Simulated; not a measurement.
# How long does PBE0 take for BSi2H3?

BSi2H3 (SMILES B[Si]#[SiH]) has 6 atoms, and is taken here as neutral and with spin multiplicity 1. A geometry optimisation at the PBE0-D4/def2-TZVP level (123 basis functions) finished in 45 s, on 2 threads of an Arm Neoverse N1. Every run below took under a minute.

Neighbour distances at the start: Si–Si 2.20 Å, B–Si 1.87 Å, Si–H 1.52 Å, B–H 1.18 Å. Geometry optimisations, run with an electronic-structure code.

| Method | Basis | Energy (hartree) | Dipole (D) | Wall time | Hardware | Notes |
| --- | --- | --- | --- | --- | --- | --- |
| PBE | 6-31G (41 functions) | −605.10937 | 0.62 | 33 s | 1 thread, Arm Neoverse V2 | unrestricted |
| PBE0-D4 | def2-TZVP (123 functions) | −605.26491 | 0.25 | 45 s | 2 threads, Arm Neoverse N1 |  |

No cost ratio is given, since the runs differ in hardware and settings.

Neighbour distances: Si–Si 2.20 Å, B–Si 1.87 Å, Si–H 1.52 Å, B–H 1.18 Å. Single point, computed with an electronic-structure code. Settings: def2-SVP (65 functions); no search from other starts. r²SCAN-D4 took 5.8 s on 1 thread of an Intel Xeon at 2.5 GHz (Skylake/Cascade Lake). Result: energy −605.22907 hartree.

A busy host probably lengthened the run of r²SCAN-D4.

The PBE0-D4/def2-TZVP run was launched with `dft run in.yaml --threads 2 --pin off --events-out ev --progress --plain --max-ram 4352MiB`.

Times are wall-clock times, each measured once on a host shared with other jobs, which makes it rough. The program was a development build of December 2026, and later builds may differ in speed. Unless noted, its times include a search for a lower state from other starts. The results hold for the settings shown, and need not be converged.
